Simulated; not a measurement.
# C2H9ClSi3 at 3 levels of theory: results, times and hardware

C2H9ClSi3 (SMILES C[SiH]1C[SiH2][SiH]1Cl) has 15 atoms, and is taken here as neutral and with spin multiplicity 1. A run at the CCSD(T)/def2-SVP level (145 basis functions) took 31 s, on 2 threads of an Intel Xeon at 2.7 GHz.

Neighbour distances include: Si–Cl 2.11 Å, Si–Si 2.37 Å, Si–C 1.89 to 1.92 Å, Si–H 1.51 Å. Single points, computed with an electronic-structure code. Each one ran with 2 threads of an Intel Xeon at 2.7 GHz.

| Method | Basis | Energy (hartree) | Correlation energy (hartree) | Wall time | Notes |
| --- | --- | --- | --- | --- | --- |
| MP2 | def2-TZVPP (356 functions) | −1408.30202 | −0.90240 | 22 s | 22 frozen orbitals |
| CCSD(T) | def2-SVP (145 functions) | −1407.66213 | −0.81590 | 31 s | 22 frozen orbitals |

No cost ratio is given, since the runs differ in settings.

Another geometry was used too. Neighbour distances include: Si–Cl 2.05 Å, Si–Si 2.35 Å, Si–C 1.90 to 1.94 Å, Si–H 1.47 Å. Single point, run with an electronic-structure code. Settings: def2-SVP (145 functions); no search from other starts. r²SCAN-D4 took 3.9 s on 2 threads of an Intel Xeon at 2.7 GHz. Result: energy −1409.72439 hartree, HOMO–LUMO gap 4.55 eV.

The CCSD(T)/def2-SVP run was launched with `dft run input.yaml --threads 2 --pin off --max-ram 5220MiB --events-out events.jsonl --progress --plain --runs-dir runs`.

Each time is the wall time of a single run on a host shared with other jobs, which makes it rough. The times of the program are those of a development build of December 2026. Unless noted, its times include a search for a lower state from other starts. Results belong to these settings; their convergence is not shown here.
